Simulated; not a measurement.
# ReSe3: results and run times by method

The system is a crystal of composition ReSe3. A run at the r²SCAN level (4 atoms, 4×14×14 k mesh) took 66 s, on 1 thread of an Intel Xeon 6975P-C (Granite Rapids). Every run below took under five minutes.

Cell: 4 atoms, space group P-6m2, edges of 9.347, 3.187 and 3.187 Å, angles of 60°, 90° and 90°, 20.56 Å³ per atom. Single points with forces and stress, run with an electronic-structure code. Settings: a 4×14×14 k mesh; no spin polarisation. Hardware for each run: 1 thread of an Intel Xeon 6975P-C (Granite Rapids).

| Method | Basis | Gap (eV) | Pressure (GPa) | Largest force (eV/Å) | Wall time | Notes |
| --- | --- | --- | --- | --- | --- | --- |
| PBE | PAW, 420 eV | none | 0.0 | 0.001 | 98 s | also bands on a path, DOS, Bader charges and populations |
| r²SCAN | PAW, 500 eV | none | −1.6 | 0.488 | 66 s |  |

No cost ratio is given, since the runs differ in settings.

The r²SCAN run was launched with `dft run input.yaml --threads 1 --pin off --max-ram 2560MiB --backend cpu --events-out ev --progress --plain --runs-dir out`.

Each time is the wall time of a single run on a host shared with other jobs, which makes it rough. The program was a development build of December 2026, and later builds may differ in speed. The results hold for the settings shown, and need not be converged.
